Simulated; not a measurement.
# C2H6GaN at 11 levels of theory: results, times and hardware

C2H6GaN (SMILES C=[C](N)[GaH2]) has 10 atoms, and is taken here as neutral and with spin multiplicity 1. A run at the CCSD(T)/def2-TZVPP level (225 basis functions) finished in 2.0 min, on 4 threads of an Arm Neoverse V1. Every run below took under five minutes.

Neighbour distances include: Ga–C 1.96 Å, C–N 1.38 Å, C–C 1.34 Å, Ga–H 1.57 Å. Single points, computed with an electronic-structure code. Each run used 4 threads of an Arm Neoverse V1.

| Method | Basis | Energy (hartree) | Correlation energy (hartree) | HOMO–LUMO gap (eV) | Dipole (D) | Wall time | Notes |
| --- | --- | --- | --- | --- | --- | --- | --- |
| LDA | def2-TZVPP (225 functions) | −2055.20925 | – | 2.57 | – | 1.2 s |  |
| revPBE-D4 | def2-TZVPP (225 functions) | −2059.28118 | – | 2.69 | – | 1.9 s |  |
| B97M-V | def2-TZVPP (225 functions) | −2059.06474 | – | 2.92 | – | 8.5 s |  |
| r²SCAN-D4 | def2-TZVPP (225 functions) | −2059.34843 | – | 3.04 | 1.64 | 4.7 s | also forces |
| CAM-B3LYP-D4 | def2-TZVPP (225 functions) | −2059.49235 | – | 6.68 | – | 3.2 s |  |
| HSE06-D4 | def2-TZVPP (225 functions) | −2059.01875 | – | 3.75 | – | 2.9 s |  |
| PBE0-D4 | def2-TZVPP (225 functions) | −2059.02754 | – | 4.51 | – | 2.6 s |  |
| PBE-QIDH | def2-TZVPP (225 functions) | −2058.66250 | – | – | – | 5.0 s | 12 frozen orbitals |
| MP2 | ANO-RCC-VTZP (217 functions) | −2077.29780 | −1.34082 | – | – | 7.5 s | no frozen orbitals |
| RPA@PBE | def2-TZVPP (225 functions) | −2058.12494 | −1.25032 | – | – | 4.9 s | 12 frozen orbitals |
| CCSD(T) | def2-TZVPP (225 functions) | −2057.76700 | −0.83143 | – | – | 2.0 min | 12 frozen orbitals |

On like hardware and at like settings, PBE-QIDH/def2-TZVPP took about 4.2 times as long as LDA/def2-TZVPP, RPA@PBE/def2-TZVPP about 4.1 times and CCSD(T)/def2-TZVPP about 99 times. No ratio to LDA/def2-TZVPP is drawn for r²SCAN-D4/def2-TZVPP or MP2/ANO-RCC-VTZP, since the runs differ in settings.

The CCSD(T)/def2-TZVPP run was launched with `dft run in.yaml --threads 4 --pin off --events-out ev --progress --plain --max-ram 10444MiB`.

Each time is the wall time of a single run on a host shared with other jobs, which makes it rough. The times of the program are those of a development build of December 2026. Unless noted, its times include a search for a lower state from other starts. The results hold for the settings shown, and need not be converged.
